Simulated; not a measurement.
How long does CCSDT(Q) take for ZrSiH3?

ZrSiH3 has 5 atoms, and is taken here with a charge of +1 and with spin multiplicity 5, which need not be its ground state. A run at the CCSDT(Q)/def2-SVP level (64 basis functions) took 3.4 min, on 1 thread of an Arm Neoverse V2. Every run below took under five minutes.

Neighbour distances: Zr–Si 2.79 Å, Si–H 1.49 Å. Single points, run with an electronic-structure code. Settings: def2-SVP (64 functions); unrestricted; core potential. Each one ran with 1 thread of an Arm Neoverse V2.

Method    Energy (hartree)  Correlation energy (hartree)  Wall time  Notes
BLYP      −337.76661        –                             27 s
PBE       −337.65953        –                             26 s
r²SCAN    −337.81036        –                             59 s
HF        −336.77645        –                             6.0 s
B3LYP     −337.84746        –                             12 s
PBE0      −337.67658        –                             10 s
ωB97M-V   −337.68584        –                             68 s
B2PLYP    −337.51507        –                             17 s       9 frozen orbitals
RPA@PBE   −337.04388        −0.29198                      41 s       9 frozen orbitals
CCSD(T)   −336.92305        −0.14660                      66 s       9 frozen orbitals
CCSDT(Q)  −336.92401        −0.14756                      3.4 min    9 frozen orbitals

No ratio to PBE is drawn for the higher levels, because of searches for a lower state. CCSDT(Q) lies 0.96 millihartree below CCSD(T).

The CCSDT(Q) run was launched with:
    dft run in.yaml --threads 1 --pin off --events-out ev --progress --plain --max-ram 2393MiB

Times are wall-clock times, each measured once on a host shared with other jobs, which makes it rough. The program was a development build of December 2026, and later builds may differ in speed. Unless noted, its times include a search for a lower state from other starts. The results hold for the settings shown, and need not be converged.
